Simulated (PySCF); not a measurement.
# Timings for C8H5FO: WP04 and PBE0

C8H5FO (SMILES C#CC1=C(F)C2C=CC1O2) has 15 atoms, and is taken here as neutral and with spin multiplicity 1. An NMR calculation at the PBE0/pcSseg-1 level (195 basis functions) took 38 s in PySCF, on 1 thread of an Arm Neoverse V1.

Neighbour distances: C–F 1.33 Å, C–O 1.42 Å, C–C 1.20 to 1.55 Å, C–H 1.05 to 1.08 Å. NMR calculations, run with PySCF 2.14.0 (with in-house routines). Settings: pcSseg-1 (195 functions); density fitting. Hardware for each run: 1 thread of an Arm Neoverse V1.
- PBE0 (also field gradients and fields on a grid): 38 s; mean C shielding 63.7 ppm, mean H shielding 25.95 ppm, HOMO–LUMO gap 5.10 eV
- WP04: 33 s; mean C shielding 52.9 ppm, mean H shielding 26.51 ppm, HOMO–LUMO gap 4.22 eV

No cost ratio is given, since the runs differ in settings.

Times are wall-clock times, each measured once on a shared host, where other jobs can slow it. The results hold for the settings shown, and need not be converged.
